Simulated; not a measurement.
# Timings for Sn2Bi2O: PBE and r²SCAN

The system is a crystal of composition Sn2Bi2O. A run at the r²SCAN level (5 atoms, 6×6×6 k mesh) finished in 14 s, on 1 thread of an AMD EPYC 9R45 (Zen 5). Every run below took under five minutes.

Cell: 5 atoms, space group Cmmm, edges of 4.965, 4.965 and 5.828 Å, angles of 90°, 90° and 93.7°, 28.68 Å³ per atom. Single points with forces and stress, run with an electronic-structure code. Settings: a 6×6×6 k mesh; no spin polarisation. Each run used 1 thread of an AMD EPYC 9R45 (Zen 5).

| Method | Basis | Gap (eV) | Pressure (GPa) | Largest force (eV/Å) | Wall time | Notes |
| --- | --- | --- | --- | --- | --- | --- |
| PBE | PAW, 420 eV | none | 0.0 | 0.004 | 60 s | also bands on a path, DOS, Bader charges, populations and fields on a grid |
| r²SCAN | PAW, 500 eV | none | −1.7 | 0.477 | 14 s |  |

No ratio is drawn from the two times, since the runs differ in settings.

The r²SCAN run was launched with `dft run input.yaml --threads 1 --pin off --max-ram 2560MiB --backend cpu --events-out ev --progress --plain --runs-dir out`.

Times are wall-clock times, each measured once on a shared host, where other jobs can slow it. The times of the program are those of a development build of December 2026. The results hold for the settings shown, and need not be converged.
